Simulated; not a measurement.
# C7H5ClO: results and run times by method

C7H5ClO (SMILES CC#Cc1cc(Cl)co1) has 14 atoms, and is taken here as neutral and with spin multiplicity 1. A run at the r²SCAN-D4/def2-SVP level (155 basis functions) finished in 2.2 s, on 4 threads of an Arm Neoverse V1.

Neighbour distances: C–Cl 1.71 Å, C–O 1.34 to 1.35 Å, C–C 1.20 to 1.44 Å, C–H 1.07 to 1.09 Å. Single points, run with an electronic-structure code. Each run used 4 threads of an Arm Neoverse V1.

| Method | Basis | Energy (hartree) | Wall time | Notes |
| --- | --- | --- | --- | --- |
| r²SCAN-D4 | def2-SVP (155 functions) | −804.46919 | 2.2 s | no search from other starts |
| HF | STO-3G (54 functions) | −793.06741 | 0.24 s |  |

No ratio is drawn from the two times, since the runs differ in settings.

The r²SCAN-D4/def2-SVP run was launched with `dft run input.yaml --threads 4 --pin off --max-ram 7830MiB --events-out events.jsonl --progress --plain --runs-dir runs`.

Each time is the wall time of a single run on a host shared with other jobs, which makes it rough. The times of the program are those of a development build of December 2026. Unless noted, its times include a search for a lower state from other starts. The results hold for the settings shown, and need not be converged.
